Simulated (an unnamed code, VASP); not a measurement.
# The cost of calculations on Ga3BAs4

The system is a periodic cell of composition Ga3BAs4. A run at the HSE06 level (64 atoms, 1×1×1 shifted k mesh) needed 77 s in the unnamed code, on one NVIDIA H100 GPU and 4 threads of an AMD EPYC 7R13 (Zen 3).

Cell: 64 atoms, edges of 10.877 Å, angles of 90°, 20.11 Å³ per atom. Single point with forces, populations and analysis of states, computed with the unnamed code. Settings: plane waves to 420 eV with PAW; a 1×1×1 shifted k mesh; no spin polarisation; symmetry off. HSE06 took 77 s on one NVIDIA H100 GPU and 4 threads of an AMD EPYC 7R13 (Zen 3). Result: gap 1.90 eV, largest force 0.071 eV/Å.

The cell is the same as above. Single point with forces, stress and fields on a grid, run with VASP 6.6.1. Settings: plane waves to 560 eV with PAW (As, B, Ga_d); a 1×1×1 shifted k mesh; no spin polarisation; symmetry off; PBEsol. Result: gap 1.07 eV, pressure 0.2 GPa, largest force 0.034 eV/Å.

The HSE06 run was launched with `dft run in.yaml --threads 4 --pin off --max-ram 61750MiB --runs-dir r --events-out ev --progress --plain --backend cuda --devices 0, --max-vram 37GiB`.

Each time is the wall time of a single run on a host shared with other jobs, which makes it rough. Other jobs may have used the GPU too. The unnamed code was a development build of December 2026, and later builds may differ in speed. Gaps are read on the k mesh, which can miss the band edges. Results belong to these settings; their convergence is not shown here.
